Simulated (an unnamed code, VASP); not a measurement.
# VOCl at 4 levels of theory: results, times and hardware

The system is a crystal of composition VOCl. A run at the HSE06 level (6 atoms, 4×3×2 k mesh) took 40 min in VASP, with 1 MPI rank on an Intel Xeon Platinum 8559C (Emerald Rapids).

Cell: 6 atoms, space group Pmmn, edges of 3.300, 3.780 and 7.910 Å, angles of 90°, 16.44 Å³ per atom. Single points with forces, stress and populations, computed with VASP 6.6.1. Settings: spin-polarised.

| Method | Basis | k mesh | Gap (eV) | Pressure (GPa) | Largest force (eV/Å) | Net moment (μB) | Wall time | Hardware | Notes |
| --- | --- | --- | --- | --- | --- | --- | --- | --- | --- |
| PBE+U | PAW (Cl, O, V_sv), 600 eV | 6×6×2 | 1.57 | 7.5 | 0.516 | 4.00 | 3.6 min | 1 MPI rank, AMD EPYC 7R13 (Zen 3) | U = 3.25 eV on V; also fields on a grid |
| r²SCAN | PAW (Cl, O, V_sv), 660 eV | 6×6×2 | 0.21 | 1.3 | 0.130 | 4.00 | 15 min | 1 MPI rank, AMD EPYC (Zen 5) |  |
| HSE06 | PAW (Cl, O, V_sv), 450 eV | 4×3×2 | 2.63 | – | 0.118 | 4.00 | 40 min | 1 MPI rank, Intel Xeon Platinum 8559C (Emerald Rapids) | PRECFOCK = Fast |

No ratio to PBE+U is drawn for r²SCAN or HSE06, since the runs differ in hardware and settings. The times of r²SCAN and HSE06 include a first step with PBE, which took 3.4 min and 81 s.

The starting cell is the same as above. Relaxations of cell and atoms, run with the unnamed code. Further output: populations. Settings: a 12×10×6 k mesh; spin-polarised.

| Method | Basis | Relaxed volume (Å³/atom) | Gap (eV) | Net moment (μB) | Notes |
| --- | --- | --- | --- | --- | --- |
| PBEsol | PAW, 420 eV | 16.77 | none | 4.00 | also fields on a grid |
| r²SCAN | PAW, 500 eV | 17.07 | 0.22 | 4.00 |  |

Each step of the HSE06 run was launched with `mpirun -np 1 vasp_std > vasp.out`.

Times are wall-clock times, each measured once on a host shared with other jobs, which makes it rough. The unnamed code was a development build of December 2026. Gaps are read on the k mesh, which can miss the band edges. Some runs may not have reached the lowest state. The results hold for the settings shown, and need not be converged.
